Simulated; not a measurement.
# Timings for CHBrCl: PBE, CCSD(T) and more

CHBrCl has 4 atoms, and is taken here with a charge of +1 and with spin multiplicity 1. A run at the CCSD(T)/def2-TZVPP level (135 basis functions) finished in 20 s, on 2 threads of an Arm Neoverse V1. Every run below took under a minute.

Neighbour distances: C–Br 1.76 Å, C–Cl 2.09 Å, Cl–H 1.30 Å. Single points, run with an electronic-structure code. Settings: def2-TZVPP (135 functions). Hardware for each run: 2 threads of an Arm Neoverse V1.

| Method | Energy (hartree) | Correlation energy (hartree) | HOMO–LUMO gap (eV) | Wall time | Notes |
| --- | --- | --- | --- | --- | --- |
| PBE-D4 | −3072.01433 | – | – | 1.2 s |  |
| r²SCAN-D4 | −3072.55681 | – | – | 3.1 s |  |
| B3LYP-D4 | −3072.67031 | – | – | 1.9 s |  |
| PBE0-D4 | −3072.12548 | – | 4.49 | 1.8 s |  |
| ωB97M-V | −3072.43833 | – | – | 6.5 s |  |
| CCSD(T) | −3070.60169 | −0.67143 | – | 20 s | 15 frozen orbitals |

On like hardware and at like settings, r²SCAN-D4 took about 2.5 times as long as PBE-D4, ωB97M-V about 5.2 times and CCSD(T) about 16 times.

The CCSD(T) run was launched with `dft run in.yaml --threads 2 --pin off --events-out ev --progress --plain --max-ram 4352MiB`.

Times are wall-clock times, each measured once on a host shared with other jobs, which makes it rough. The program was a development build of December 2026, and later builds may differ in speed. Unless noted, its times include a search for a lower state from other starts. The results hold for the settings shown, and need not be converged.
